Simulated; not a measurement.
C3H5N: results and run times by method

C3H5N has 9 atoms, and is taken here as neutral and with spin multiplicity 1. A run at the CCSD(T)/def2-TZVPP level (194 basis functions) finished in 55 s, on 2 threads of an Intel Xeon Platinum 8259CL (Cascade Lake). Every run below took under a minute.

Neighbour distances: C–N 1.31 to 1.41 Å, C–C 1.32 Å, N–H 1.02 Å, C–H 1.08 to 1.11 Å. Single points, computed with an electronic-structure code. Settings: def2-TZVPP (194 functions). Each run used 2 threads of an Intel Xeon Platinum 8259CL (Cascade Lake).

Method     Energy (hartree)  Correlation energy (hartree)  HOMO–LUMO gap (eV)  Wall time  Notes
PBE-D4     −171.81413        –                             –                   2.3 s
r²SCAN-D4  −171.92791        –                             –                   3.6 s
B3LYP-D4   −172.05055        –                             –                   2.7 s
PBE0-D4    −171.82624        –                             4.93                2.6 s
ωB97M-V    −171.95760        –                             –                   7.0 s
CCSD(T)    −171.66611        −0.73814                      –                   55 s       4 frozen orbitals

On like hardware and at like settings, r²SCAN-D4 took about 1.5 times as long as PBE-D4, ωB97M-V about 3.0 times and CCSD(T) about 24 times.

The CCSD(T) run was launched with:
    dft run in.yaml --threads 2 --pin off --events-out ev --progress --plain --max-ram 4352MiB

Times are wall-clock times, each measured once on a host shared with other jobs, which makes it rough. The program was a development build of December 2026, and later builds may differ in speed. Unless noted, its times include a search for a lower state from other starts. Results belong to these settings; their convergence is not shown here.
